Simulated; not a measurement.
# C10H16HfP2 at 3 levels of theory: results, times and hardware

C10H16HfP2 has 29 atoms, and is taken here with a charge of −1 and with spin multiplicity 2. A run at the PBE0-D4/def2-SVP level (288 basis functions) needed 59 s, on 4 threads of an Arm Neoverse V1. Every run below took under five minutes.

Neighbour distances include: Hf–P 2.59 Å, Hf–C 2.39 to 2.57 Å, C–C 1.42 to 1.45 Å, P–H 1.43 to 1.46 Å. Single points, computed with an electronic-structure code. Settings: def2-SVP (288 functions); unrestricted; no search from other starts; core potential. Each run used 4 threads of an Arm Neoverse V1.

| Method | Energy (hartree) | Wall time | Notes |
| --- | --- | --- | --- |
| PBE-D4 | −1120.12755 | 58 s | started from an earlier run |
| r²SCAN-D4 | −1120.65434 | 59 s | started from an earlier run |
| PBE0-D4 | −1120.19868 | 59 s |  |

No ratio to PBE-D4 is drawn for r²SCAN-D4 or PBE0-D4, because of different settings or a start from an earlier run. The highest filled level lies above zero in at least one run, where the extra charge is then held only by the finite basis.

The PBE0-D4 run was launched with `dft run in.yaml --threads 4 --pin off --events-out ev --progress --plain --max-ram 6963MiB`.

Each time is the wall time of a single run on a host shared with other jobs, which makes it rough. The times of the program are those of a development build of December 2026. The results hold for the settings shown, and need not be converged.
